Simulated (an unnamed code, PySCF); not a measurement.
# Timings for C3H4FN: r²SCAN, CCSD(T) and more

C3H4FN (SMILES CC(F)C#N) has 9 atoms, and is taken here as neutral and with spin multiplicity 1. A run at the CCSD(T)/def2-SVP level (90 basis functions) finished in 3.6 s in the unnamed code, on 2 threads of an Intel Xeon Platinum 8375C (Ice Lake).

Neighbour distances: C–F 1.38 Å, C–N 1.16 Å, C–C 1.47 to 1.52 Å, C–H 1.10 to 1.11 Å. Single points, run with the unnamed code. Hardware for each run: 2 threads of an Intel Xeon Platinum 8375C (Ice Lake).

| Method | Basis | Energy (hartree) | Correlation energy (hartree) | Wall time | Notes |
| --- | --- | --- | --- | --- | --- |
| MP2 | def2-TZVPP (211 functions) | −270.83848 | −0.92637 | 3.0 s | 5 frozen orbitals |
| CCSD(T) | def2-SVP (90 functions) | −270.38982 | −0.79852 | 3.6 s | 5 frozen orbitals |

No ratio is drawn from the two times, since the runs differ in settings.

Another geometry was used too. Neighbour distances: C–F 1.37 Å, C–N 1.16 Å, C–C 1.47 to 1.51 Å, C–H 1.10 Å. TDDFT calculation with polarisability, run with PySCF 2.14.0 (with in-house routines). Settings: def2-SVPD (135 functions); density fitting; continuum solvent, acetonitrile; CAM-B3LYP (6 singlets). Result: lowest singlet excitation 7.29 eV, HOMO–LUMO gap 12.01 eV.

Another geometry was used too. Neighbour distances: C–F 1.38 Å, C–N 1.14 Å, C–C 1.46 to 1.52 Å, C–H 1.09 to 1.10 Å. Single point, run with the unnamed code. Settings: def2-SVP (90 functions); no search from other starts. r²SCAN-D4 took 0.96 s on 2 threads of an Intel Xeon Platinum 8375C (Ice Lake). Result: energy −270.93766 hartree.

The CCSD(T)/def2-SVP run was launched with `dft run input.yaml --threads 2 --pin off --max-ram 4350MiB --events-out events.jsonl --progress --plain --runs-dir runs`.

Each time is the wall time of a single run on a host shared with other jobs, which makes it rough. The times of the unnamed code are those of a development build of December 2026. Unless noted, its times include a search for a lower state from other starts. Results belong to these settings; their convergence is not shown here.
